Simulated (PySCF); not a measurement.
# The cost of calculations on CH4FPSi

CH4FPSi (SMILES FC([SiH3])=P) has 8 atoms, and is taken here as neutral and with spin multiplicity 1. A run at the B2PLYP/pcseg-2 level (184 basis functions) needed 2.1 min in PySCF, on 1 thread of an Intel Xeon at 2.5 GHz (Skylake/Cascade Lake). Every run below took under five minutes.

Neighbour distances include: C–P 1.68 Å, Si–C 1.90 Å, C–F 1.36 Å, P–H 1.40 Å. Single points, computed with PySCF 2.14.0. Each run used 1 thread of an Intel Xeon at 2.5 GHz (Skylake/Cascade Lake).

| Method | Basis | Energy (hartree) | HOMO–LUMO gap (eV) | Dipole (D) | Wall time | Notes |
| --- | --- | --- | --- | --- | --- | --- |
| HF | def2-SVP (84 functions) | −768.93160 | 11.16 | 1.03 | 12 s | also forces |
| B3LYP | 6-31G* (76 functions) | −771.13871 | 5.02 | 0.89 | 49 s | Cartesian functions; also forces |
| PBE0 | def2-SVP (84 functions) | −770.43562 | 5.45 | 0.79 | 47 s | also forces |
| B2PLYP | pcseg-2 (184 functions) | −770.88688 | – | – | 2.1 min | 12 frozen orbitals |

With matching settings and hardware, PBE0/def2-SVP took about 3.8 times as long as HF/def2-SVP. No ratio to HF/def2-SVP is drawn for B3LYP/6-31G* or B2PLYP/pcseg-2, since the runs differ in settings.

The B2PLYP/pcseg-2 run was launched with `OMP_NUM_THREADS=1 python input.py`.

Each time is the wall time of a single run on a host shared with other jobs, which makes it rough. The results hold for the settings shown, and need not be converged.
